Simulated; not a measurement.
# The cost of calculations on Ca31CrF64

The system is a supercell of composition Ca31CrF64 with a charge of +2 per cell. A run at the HSE06 level (96 atoms, 1×1×1 shifted k mesh) finished in 44 s, on one NVIDIA GB200 GPU and 8 threads of an Arm Neoverse V2.

Cell: 96 atoms, edges of 10.843 Å, angles of 90°, 13.28 Å³ per atom. Single point with forces, populations and analysis of states, run with an electronic-structure code. Settings: plane waves to 420 eV with PAW; a 1×1×1 shifted k mesh; no spin polarisation; symmetry off. HSE06 took 44 s on one NVIDIA GB200 GPU and 8 threads of an Arm Neoverse V2. Result: gap 3.41 eV, largest force 0.297 eV/Å.

Starting cell: 96 atoms, edges of 10.843 Å, angles of 90°, 13.28 Å³ per atom. Its atoms' positions may differ from those above. Relaxation of the atoms, run with an electronic-structure code. Further output: populations. Settings: plane waves to 420 eV with PAW; a 1×1×1 shifted k mesh; no spin polarisation; symmetry off. PBEsol took 15 s on one NVIDIA GB200 GPU and 8 threads of an Arm Neoverse V2. Result: no gap.

The HSE06 run was launched with `dft run in.yaml --threads 8 --pin off --max-ram 118750MiB --runs-dir r --events-out ev --progress --plain --backend cuda --devices 0, --max-vram 170GiB`.

Each time is the wall time of a single run on a host shared with other jobs, which makes it rough. Other jobs may have used the GPU too. The program was a development build of December 2026, and later builds may differ in speed. Gaps lie between the cell's highest filled and lowest empty level on the k mesh. The 1×1×1 mesh is coarse, and a denser one would cost more. Results belong to these settings; their convergence is not shown here.
